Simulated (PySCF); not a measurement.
# What PBE and PBE0 cost for C4H6F2N

C4H6F2N (SMILES C[N+]#CCC(F)F) has 13 atoms, and is taken here with a charge of +1 and with spin multiplicity 1. An NMR calculation at the PBE0/pcSseg-1 level (149 basis functions) finished in 22 s in PySCF, on 1 thread of an Arm Neoverse V2.

Neighbour distances: C–F 1.34 Å, C–N 1.15 to 1.37 Å, C–C 1.42 to 1.56 Å, C–H 1.09 to 1.10 Å. NMR calculations with field gradients, computed with PySCF 2.14.0 (with in-house routines). Settings: density fitting.

| Method | Basis | Mean C shielding (ppm) | Mean H shielding (ppm) | HOMO–LUMO gap (eV) | Wall time | Hardware |
| --- | --- | --- | --- | --- | --- | --- |
| B97-D | ANO-RCC-VDZP (128 functions) | 118.8 | 27.35 | 5.64 | 72 s | 1 thread, AMD EPYC 9R14 (Zen 4) |
| PBE | pcseg-1 (128 functions) | 121.3 | 27.17 | 5.45 | 14 s | 1 thread, Arm Neoverse V2 |
| PBE0 | pcSseg-1 (149 functions) | 115.5 | 27.15 | 8.24 | 22 s | 1 thread, Arm Neoverse V2 |

No ratio to PBE/pcseg-1 is drawn for PBE0/pcSseg-1, since the runs differ in settings.

Each time is the wall time of a single run on a host shared with other jobs, which makes it rough. The results hold for the settings shown, and need not be converged.
